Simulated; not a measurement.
# Timings for C4H5FSi: r²SCAN and PBE0

C4H5FSi (SMILES FC=C1C=C[SiH2]1) has 11 atoms, and is taken here as neutral and with spin multiplicity 3, which need not be its ground state. A run at the PBE0/def2-SVPD level (167 basis functions) needed 23 s, on 2 threads of an AMD EPYC (Zen 3). Every run below took under a minute.

Neighbour distances include: Si–C 1.88 to 1.89 Å, C–F 1.34 Å, C–C 1.34 to 1.47 Å, Si–H 1.49 Å. Single point, computed with an electronic-structure code. Settings: def2-SVPD (167 functions); unrestricted. PBE0 took 23 s on 2 threads of an AMD EPYC (Zen 3). Result: energy −543.91347 hartree.

Another geometry was used too. Neighbour distances include: Si–C 1.90 to 1.91 Å, C–F 1.35 Å, C–C 1.32 to 1.46 Å, Si–H 1.46 Å. Single point, computed with an electronic-structure code. Settings: def2-SVP (113 functions); unrestricted; no search from other starts. r²SCAN-D4 took 11 s on 2 threads of an AMD EPYC (Zen 3). Result: energy −544.13209 hartree.

The PBE0/def2-SVPD run was launched with `dft run input.yaml --threads 2 --pin off --max-ram 4350MiB --events-out events.jsonl --progress --plain --runs-dir runs`.

Times are wall-clock times, each measured once on a shared host, where other jobs can slow it. The times of the program are those of a development build of December 2026. Unless noted, its times include a search for a lower state from other starts. The results hold for the settings shown, and need not be converged.
